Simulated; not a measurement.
# C18H8F6O4: results and run times by method

C18H8F6O4 (SMILES FC(F)(F)c1ccc(-c2ccc(-c3ccc(-c4ccc(C(F)(F)F)o4)o3)o2)o1) has 36 atoms, and is taken here as neutral and with spin multiplicity 1. A run at the PBE0-D4/def2-TZVP level (916 basis functions) needed 9.5 s, on one NVIDIA H100 GPU and 2 threads of an AMD EPYC 7R13 (Zen 3), building on an earlier run. Every run below took under a minute.

Neighbour distances: C–F 1.34 Å, C–O 1.36 Å, C–C 1.37 to 1.49 Å, C–H 1.09 Å. Single points, computed with an electronic-structure code. Settings: def2-TZVP (916 functions); no search from other starts; density fitting; started from an earlier run. Each one ran with one NVIDIA H100 GPU and 2 threads of an AMD EPYC 7R13 (Zen 3).
- PBE-D4: 9.0 s; energy −1589.63458 hartree, HOMO–LUMO gap 2.11 eV
- r²SCAN-D4 (also forces): 11 s; energy −1590.55004 hartree, HOMO–LUMO gap 2.24 eV, dipole 4.97 D
- PBE0-D4: 9.5 s; energy −1589.64424 hartree, HOMO–LUMO gap 3.52 eV

No ratio to PBE-D4 is drawn for r²SCAN-D4 or PBE0-D4, because of different settings or a start from an earlier run.

The PBE0-D4 run was launched with `dft run in.yaml --threads 2 --pin off --events-out ev --progress --plain --max-ram 32768MiB --backend cuda --devices 0, --max-vram 18GiB`.

Each time is the wall time of a single run on a shared host, where other jobs can slow it. Other jobs may have used the GPU too. The program was a development build of December 2026, and later builds may differ in speed. The results hold for the settings shown, and need not be converged.
